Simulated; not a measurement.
# What PBE and CCSD(T) cost for Ge3

Ge3 has 3 atoms, and is taken here as neutral and with spin multiplicity 1. A run at the CCSD(T)/def2-TZVPP level (144 basis functions) finished in 36 s, on 2 threads of an Intel Xeon Platinum 8488C (Sapphire Rapids), building on an earlier run.

Neighbour distances: Ge–Ge 2.32 Å. Single points, computed with an electronic-structure code. Settings: no search from other starts; started from an earlier run. Hardware for each run: 2 threads of an Intel Xeon Platinum 8488C (Sapphire Rapids).

| Method | Basis | Energy (hartree) | Correlation energy (hartree) | HOMO–LUMO gap (eV) | Dipole (D) | Wall time | Notes |
| --- | --- | --- | --- | --- | --- | --- | --- |
| PBE-D4 | def2-TZVP (144 functions) | −6230.06593 | – | 1.23 | – | 2.1 s |  |
| revPBE-D4 | def2-TZVP (144 functions) | −6230.53042 | – | 1.25 | – | 2.3 s |  |
| B97M-V | def2-TZVP (144 functions) | −6229.80452 | – | 1.53 | – | 5.5 s |  |
| r²SCAN-D4 | def2-TZVP (144 functions) | −6230.95686 | – | 1.42 | 0.33 | 3.6 s | also forces |
| HF | def2-TZVP (144 functions) | −6226.05326 | – | 6.86 | – | 3.9 s |  |
| B3LYP-D4 | def2-TZVP (144 functions) | −6231.13402 | – | 2.36 | – | 3.2 s |  |
| HSE06-D4 | def2-TZVP (144 functions) | −6230.20704 | – | 1.96 | – | 4.9 s |  |
| PBE0-D4 | def2-TZVP (144 functions) | −6230.20389 | – | 2.70 | – | 3.5 s |  |
| B2PLYP | def2-TZVP (144 functions) | −6229.88907 | – | – | – | 7.0 s | 27 frozen orbitals |
| MP2 | def2-TZVP (144 functions) | −6226.75321 | −0.69995 | – | – | 5.5 s | 27 frozen orbitals |
| RPA@PBE | def2-TZVP (144 functions) | −6227.02252 | −1.04169 | – | – | 3.4 s | 27 frozen orbitals |
| CCSD(T) | def2-TZVPP (144 functions) | −6226.78258 | −0.72932 | – | – | 36 s | 27 frozen orbitals |

No ratio to PBE-D4/def2-TZVP is drawn for the higher levels, because of different settings or a start from an earlier run.

The CCSD(T)/def2-TZVPP run was launched with `dft run in.yaml --threads 2 --pin off --events-out ev --progress --plain --max-ram 4352MiB`.

Times are wall-clock times, each measured once on a shared host, where other jobs can slow it. The program was a development build of December 2026, and later builds may differ in speed. The results hold for the settings shown, and need not be converged.
